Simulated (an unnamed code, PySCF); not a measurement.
# C3H6FN at 4 levels of theory: results, times and hardware

C3H6FN (SMILES N=CCCF) has 11 atoms, and is taken here as neutral and with spin multiplicity 1. A run at the CCSD(T)/def2-SVP level (100 basis functions) took 14 s in the unnamed code, on 2 threads of an Intel Xeon at 2.7 GHz.

Neighbour distances include: C–F 1.39 Å, C–N 1.28 Å, C–C 1.50 to 1.53 Å, N–H 1.04 Å. Single points, computed with the unnamed code. Hardware for each run: 2 threads of an Intel Xeon at 2.7 GHz.
- MP2 (def2-TZVPP, 239 functions; 5 frozen orbitals): 9.6 s; energy −272.02413 hartree, correlation energy −0.95438 hartree
- CCSD(T) (def2-SVP, 100 functions; 5 frozen orbitals): 14 s; energy −271.57981 hartree, correlation energy −0.83040 hartree

No ratio is drawn from the two times, since the runs differ in settings.

Another geometry was used too. Neighbour distances include: C–F 1.37 Å, C–N 1.25 Å, C–C 1.50 to 1.52 Å, N–H 1.02 Å. NMR calculation, computed with PySCF 2.14.0 (with in-house routines). Settings: Sadlej pVTZ (174 functions); density fitting; WP04. Result: mean C shielding 90.7 ppm, mean H shielding 26.87 ppm, HOMO–LUMO gap 6.14 eV.

Another geometry was used too. Neighbour distances include: C–F 1.37 Å, C–N 1.25 Å, C–C 1.50 to 1.53 Å, N–H 1.02 Å. Single point, run with the unnamed code. Settings: def2-SVP (100 functions); no search from other starts. r²SCAN-D4 took 2.9 s on 2 threads of an Intel Xeon at 2.7 GHz. Result: energy −272.13961 hartree.

The CCSD(T)/def2-SVP run was launched with `dft run input.yaml --threads 2 --pin off --max-ram 4350MiB --events-out events.jsonl --progress --plain --runs-dir runs`.

Times are wall-clock times, each measured once on a shared host, where other jobs can slow it. The times of the unnamed code are those of a development build of December 2026. Unless noted, its times include a search for a lower state from other starts. The results hold for the settings shown, and need not be converged.
